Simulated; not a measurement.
# What PBE and CCSD(T) cost for Si2NH5O

Si2NH5O (SMILES N[Si]O[SiH3]) has 9 atoms, and is taken here as neutral and with spin multiplicity 1. A run at the CCSD(T)/def2-SVP level (89 basis functions) finished in 5.7 s, on 2 threads of an Arm Neoverse N1. Every run below took under five minutes.

Neighbour distances: Si–O 1.66 to 1.68 Å, Si–N 1.73 Å, Si–H 1.49 to 1.50 Å, N–H 1.02 Å. Single points, computed with an electronic-structure code. Each one ran with 2 threads of an Arm Neoverse N1.

| Method | Basis | Energy (hartree) | Correlation energy (hartree) | HOMO–LUMO gap (eV) | Dipole (D) | Wall time | Notes |
| --- | --- | --- | --- | --- | --- | --- | --- |
| PBE0 | def2-TZVPD (208 functions) | −711.73740 | – | 5.88 | 1.97 | 11 s | also forces |
| MP2 | def2-TZVPP (216 functions) | −710.94271 | −0.67622 | – | – | 6.6 s | 12 frozen orbitals |
| CCSD(T) | def2-SVP (89 functions) | −710.48132 | −0.59363 | – | – | 5.7 s | 12 frozen orbitals |

No ratio to PBE0/def2-TZVPD is drawn for MP2/def2-TZVPP or CCSD(T)/def2-SVP, since the runs differ in settings.

Neighbour distances at the start: Si–O 1.64 to 1.69 Å, Si–N 1.66 Å, Si–H 1.46 to 1.53 Å, N–H 0.99 to 1.02 Å. Geometry optimisations, run with an electronic-structure code.

| Method | Basis | Energy (hartree) | Dipole (D) | Wall time | Hardware |
| --- | --- | --- | --- | --- | --- |
| PBE-D4 | 6-31G (54 functions) | −711.45837 | 1.22 | 69 s | 1 thread, Arm Neoverse N1 |
| B3LYP-D4 | def2-SVP (89 functions) | −711.81411 | 1.69 | 60 s | 1 thread, Arm Neoverse V1 |

No cost ratio is given, since the runs differ in hardware and settings.

Another geometry was used too. Neighbour distances: Si–O 1.61 to 1.64 Å, Si–N 1.71 Å, Si–H 1.46 to 1.47 Å, N–H 1.01 Å. Single point, computed with an electronic-structure code. Settings: def2-SVP (89 functions); no search from other starts. r²SCAN-D4 took 2.3 s on 2 threads of an Arm Neoverse N1. Result: energy −711.62934 hartree.

The CCSD(T)/def2-SVP run was launched with `dft run input.yaml --threads 2 --pin off --max-ram 4350MiB --events-out events.jsonl --progress --plain --runs-dir runs`.

Times are wall-clock times, each measured once on a shared host, where other jobs can slow it. The program was a development build of December 2026, and later builds may differ in speed. Unless noted, its times include a search for a lower state from other starts. The results hold for the settings shown, and need not be converged.
